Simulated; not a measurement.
Timings for Nb2SiO: PBE and r²SCAN

The system is a crystal of composition Nb2SiO. A run at the r²SCAN level (4 atoms, 8×8×10 k mesh) finished in 23 s, on 1 thread of an Arm Neoverse V1. Every run below took under a minute.

Cell: 4 atoms, space group P4/mmm, edges of 4.231, 4.231 and 3.318 Å, angles of 90°, 14.85 Å³ per atom. Single points with forces and stress, computed with an electronic-structure code. Settings: an 8×8×10 k mesh; no spin polarisation. Each one ran with 1 thread of an Arm Neoverse V1.

Method  Basis        Gap (eV)  Pressure (GPa)  Wall time  Notes
PBE     PAW, 420 eV  none      0.0             51 s       also bands on a path, DOS, Bader charges, populations and fields on a grid
r²SCAN  PAW, 500 eV  none      −1.9            23 s

No ratio is drawn from the two times, since the runs differ in settings.

The r²SCAN run was launched with:
    dft run input.yaml --threads 1 --pin off --max-ram 2560MiB --backend cpu --events-out ev --progress --plain --runs-dir out

Times are wall-clock times, each measured once on a shared host, where other jobs can slow it. The times of the program are those of a development build of December 2026. The results hold for the settings shown, and need not be converged.
